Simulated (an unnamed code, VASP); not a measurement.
# Lu3SbAs4: results and run times by method

The system is a crystal of composition Lu3SbAs4. A relaxation of cell and atoms at the r²SCAN+rVV10 level (8 atoms, 6×6×6 k mesh) took 3.8 h in VASP, with 1 MPI rank on an AMD EPYC (Zen 5).

Starting cell: 8 atoms, space group I-43m, edges of 6.022 Å, angles of 109.5°, 21.02 Å³ per atom. Relaxation of cell and atoms, run with VASP 6.6.1. Settings: plane waves to 660 eV with PAW (As, Lu, Sb); a 6×6×6 k mesh; no spin polarisation. r²SCAN+rVV10 took 3.8 h with 1 MPI rank on an AMD EPYC (Zen 5). Result: relaxed volume 21.65 Å³/atom, no gap.

The time of r²SCAN+rVV10 includes a first relaxation with PBE, which took 2.1 h.

Starting cell: 8 atoms, space group I-43m, edges of 6.229 Å, angles of 109.5°, 23.25 Å³ per atom. Relaxation of cell and atoms, run with the unnamed code. Further output: fields on a grid. Settings: plane waves to 420 eV with PAW; a 4×4×4 k mesh; no spin polarisation. PBEsol result: relaxed volume 21.02 Å³/atom, no gap.

Each step of the r²SCAN+rVV10 run was launched with `mpirun -np 1 vasp_std > vasp.out`.

Times are wall-clock times, each measured once on a shared host, where other jobs can slow it. The unnamed code was a development build of December 2026. The results hold for the settings shown, and need not be converged.
